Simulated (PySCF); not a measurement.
The cost of calculations on C7H13P

C7H13P (SMILES C=C(C)P(C)C1CC1) has 21 atoms, and is taken here as neutral and with spin multiplicity 1. An NMR calculation at the PBE0/pcSseg-1 level (208 basis functions) finished in 36 s in PySCF, on 1 thread of an Arm Neoverse V1. Every run below took under a minute.

Neighbour distances: C–P 1.83 to 1.84 Å, C–C 1.34 to 1.51 Å, C–H 1.09 to 1.10 Å. NMR calculations, computed with PySCF 2.14.0 (with in-house routines). Settings: pcSseg-1 (208 functions); density fitting. Each one ran with 1 thread of an Arm Neoverse V1.

Method   Mean C shielding (ppm)  Mean H shielding (ppm)  HOMO–LUMO gap (eV)  Wall time  Notes
PBE0     135.5                   29.40                   6.49                36 s       continuum solvent, tetrahydrofuran
ωB97X-D  135.4                   29.63                   10.01               46 s

No cost ratio is given, since the runs differ in settings.

Each time is the wall time of a single run on a host shared with other jobs, which makes it rough. The results hold for the settings shown, and need not be converged.
